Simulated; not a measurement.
# The cost of calculations on CH6GaInSi

CH6GaInSi has 10 atoms, and is taken here as neutral and with spin multiplicity 1. A run at the r²SCAN-D4/def2-SVP level (120 basis functions) took 2.9 s, on 2 threads of an Intel Xeon Platinum 8375C (Ice Lake). Every run below took under ten seconds.

Neighbour distances include: In–Ga 3.28 Å, In–C 2.38 Å, Si–C 1.88 Å, Si–H 1.47 to 1.52 Å. No bond of normal length joins CH5GaInSi and H, which come within 1.92 Å. Single points, run with an electronic-structure code. Hardware for each run: 2 threads of an Intel Xeon Platinum 8375C (Ice Lake).

| Method | Basis | Energy (hartree) | HOMO–LUMO gap (eV) | Wall time | Notes |
| --- | --- | --- | --- | --- | --- |
| r²SCAN-D4 | def2-SVP (120 functions) | −2445.77716 | 1.93 | 2.9 s | no search from other starts; core potential |
| HF | STO-3G (65 functions) | −7910.07257 | – | 9.3 s |  |

No cost ratio is given, since the runs differ in settings.

The r²SCAN-D4/def2-SVP run was launched with `dft run input.yaml --threads 2 --pin off --max-ram 4350MiB --events-out events.jsonl --progress --plain --runs-dir runs`.

Each time is the wall time of a single run on a shared host, where other jobs can slow it. The program was a development build of December 2026, and later builds may differ in speed. Unless noted, its times include a search for a lower state from other starts. The results hold for the settings shown, and need not be converged.
